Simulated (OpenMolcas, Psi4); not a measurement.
# How long does PBE0 take for CH3BI?

CH3BI has 6 atoms, and is taken here with a charge of +1 and with spin multiplicity 1. A run at the PBE0/def2-SVPD level (99 basis functions) needed 63 s in Psi4, on 1 thread of an Intel Xeon at 2.5 GHz (Skylake/Cascade Lake).

Neighbour distances: B–I 2.10 Å, B–C 1.54 Å, C–H 1.09 to 1.10 Å. Single point, run with OpenMolcas 26.06. Settings: LANL2DZ (32 functions); core potential; CCSD(T) (2 frozen orbitals). Result: energy −75.30907 hartree, correlation energy −0.19451 hartree.

The geometry is the same as above. Single point with forces, computed with Psi4 1.11. Settings: def2-SVPD (99 functions); core potential. PBE0 took 63 s on 1 thread of an Intel Xeon at 2.5 GHz (Skylake/Cascade Lake). Result: energy −362.01233 hartree, HOMO–LUMO gap 4.39 eV.

The PBE0/def2-SVPD run was launched with `psi4 ch3bi.dat ch3bi.out -n 1`.

Each time is the wall time of a single run on a shared host, where other jobs can slow it. The results hold for the settings shown, and need not be converged.
